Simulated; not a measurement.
# Hf3TlS4 at 2 levels of theory: results, times and hardware

The system is a crystal of composition Hf3TlS4. A run at the r²SCAN level (8 atoms, 10×10×4 k mesh) finished in 83 s, on 1 thread of an Intel Xeon Platinum 8259CL (Cascade Lake).

Cell: 8 atoms, space group P4/mmm, edges of 3.220, 3.220 and 14.725 Å, angles of 90°, 19.08 Å³ per atom. Single points with forces and stress, computed with an electronic-structure code. Settings: no spin polarisation. Each one ran with 1 thread of an Intel Xeon Platinum 8259CL (Cascade Lake).
- PBE (plane waves to 420 eV with PAW; 6×6×2 mesh): 13 s; no gap, pressure 0.1 GPa, largest force 0.072 eV/Å
- r²SCAN (plane waves to 500 eV with PAW; 10×10×4 mesh): 83 s; no gap, pressure −1.3 GPa, largest force 0.026 eV/Å

No cost ratio is given, since the runs differ in settings.

The r²SCAN run was launched with `dft run input.yaml --threads 1 --pin off --max-ram 2560MiB --backend cpu --events-out ev --progress --plain --runs-dir out`.

Times are wall-clock times, each measured once on a shared host, where other jobs can slow it. The program was a development build of December 2026, and later builds may differ in speed. The results hold for the settings shown, and need not be converged.
